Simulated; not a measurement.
Timings for MoH2O3F2: r²SCAN and PBE0

MoH2O3F2 (SMILES [O]=[Mo]([OH])([OH])([F])[F]) has 8 atoms, and is taken here as neutral and with spin multiplicity 3, which need not be its ground state. A run at the PBE0/def2-TZVPD level (258 basis functions) needed 43 s, on 2 threads of an Intel Xeon 6975P-C (Granite Rapids).

Neighbour distances: Mo–F 1.85 to 1.87 Å, Mo–O 1.65 to 1.88 Å, O–H 0.97 Å. Single point, computed with an electronic-structure code. Settings: def2-TZVPD (258 functions); unrestricted; core potential. PBE0 took 43 s on 2 threads of an Intel Xeon 6975P-C (Granite Rapids). Result: energy −494.57479 hartree.

Another geometry was used too. Neighbour distances: Mo–F 1.80 Å, Mo–O 1.64 to 1.75 Å, O–H 0.96 Å. Single point, computed with an electronic-structure code. Settings: def2-SVP (111 functions); unrestricted; no search from other starts; core potential. r²SCAN-D4 took 3.3 s on 2 threads of an Intel Xeon 6975P-C (Granite Rapids). Result: energy −494.28724 hartree.

The PBE0/def2-TZVPD run was launched with:
    dft run input.yaml --threads 2 --pin off --max-ram 5220MiB --events-out events.jsonl --progress --plain --runs-dir runs

Each time is the wall time of a single run on a host shared with other jobs, which makes it rough. The program was a development build of December 2026, and later builds may differ in speed. Unless noted, its times include a search for a lower state from other starts. Results belong to these settings; their convergence is not shown here.
